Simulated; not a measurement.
# What HF and r²SCAN cost for GaGeH5OF

GaGeH5OF (SMILES [F][GeH2][OH+][GaH2]) has 9 atoms, and is taken here with a charge of +1 and with spin multiplicity 1. A run at the r²SCAN-D4/def2-SVP level (117 basis functions) took 1.0 s, on 2 threads of an Intel Xeon 6975P-C (Granite Rapids).

Neighbour distances include: Ge–F 1.85 Å, Ge–O 1.81 Å, Ga–O 2.27 Å, Ge–H 1.51 Å. Single points, computed with an electronic-structure code. Each one ran with 2 threads of an Intel Xeon 6975P-C (Granite Rapids).

| Method | Basis | Energy (hartree) | HOMO–LUMO gap (eV) | Wall time | Notes |
| --- | --- | --- | --- | --- | --- |
| r²SCAN-D4 | def2-SVP (117 functions) | −4178.99352 | 5.95 | 1.0 s | no search from other starts |
| HF | STO-3G (51 functions) | −4127.33687 | – | 0.26 s |  |

No cost ratio is given, since the runs differ in settings.

The r²SCAN-D4/def2-SVP run was launched with `dft run input.yaml --threads 2 --pin off --max-ram 4350MiB --events-out events.jsonl --progress --plain --runs-dir runs`.

Times are wall-clock times, each measured once on a host shared with other jobs, which makes it rough. The program was a development build of December 2026, and later builds may differ in speed. Unless noted, its times include a search for a lower state from other starts. Results belong to these settings; their convergence is not shown here.
